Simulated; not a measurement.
# CH5AlBFO: results and run times by method

CH5AlBFO (SMILES [CH3][Al]([F])[BH]O) has 10 atoms, and is taken here as neutral and with spin multiplicity 1. A run at the CCSD(T)/def2-TZVPP level (236 basis functions) took 62 s, on 4 threads of an AMD EPYC 7R13 (Zen 3). Every run below took under five minutes.

Neighbour distances include: Al–F 1.66 Å, Al–C 1.95 Å, Al–B 2.15 Å, B–O 1.36 Å. Single points, computed with an electronic-structure code. Each one ran with 4 threads of an AMD EPYC 7R13 (Zen 3).

| Method | Basis | Energy (hartree) | Correlation energy (hartree) | HOMO–LUMO gap (eV) | Dipole (D) | Wall time | Notes |
| --- | --- | --- | --- | --- | --- | --- | --- |
| PBE-D4 | def2-TZVPP (236 functions) | −483.27324 | – | 3.45 | 2.76 | 1.5 s | also forces |
| r²SCAN-D4 | def2-TZVPP (236 functions) | −483.53458 | – | 3.94 | 2.74 | 2.6 s | also forces |
| B3LYP-D4 | def2-TZVPP (236 functions) | −483.72747 | – | 5.18 | 2.75 | 2.8 s | also forces |
| PBE0-D4 | def2-TZVPP (236 functions) | −483.30883 | – | 5.56 | – | 1.8 s |  |
| ωB97X-V | def2-TZVPP (236 functions) | −483.56568 | – | 9.96 | – | 3.9 s |  |
| B2PLYP | def2-TZVPP (236 functions) | −483.40407 | – | – | – | 3.4 s | 9 frozen orbitals |
| MP2 | def2-QZVPP (448 functions) | −482.83727 | −0.90868 | – | – | 11 s | 9 frozen orbitals |
| CCSD(T) | def2-TZVPP (236 functions) | −482.81328 | −0.90368 | – | – | 62 s | 9 frozen orbitals |

On like hardware and at like settings, r²SCAN-D4/def2-TZVPP took about 1.8 times as long as PBE-D4/def2-TZVPP, and B3LYP-D4/def2-TZVPP about 1.9 times. No ratio to PBE-D4/def2-TZVPP is drawn for the other higher levels, since the runs differ in settings.

The CCSD(T)/def2-TZVPP run was launched with `dft run in.yaml --threads 4 --pin off --events-out ev --progress --plain --max-ram 10444MiB`.

Each time is the wall time of a single run on a shared host, where other jobs can slow it. The program was a development build of December 2026, and later builds may differ in speed. Unless noted, its times include a search for a lower state from other starts. Results belong to these settings; their convergence is not shown here.
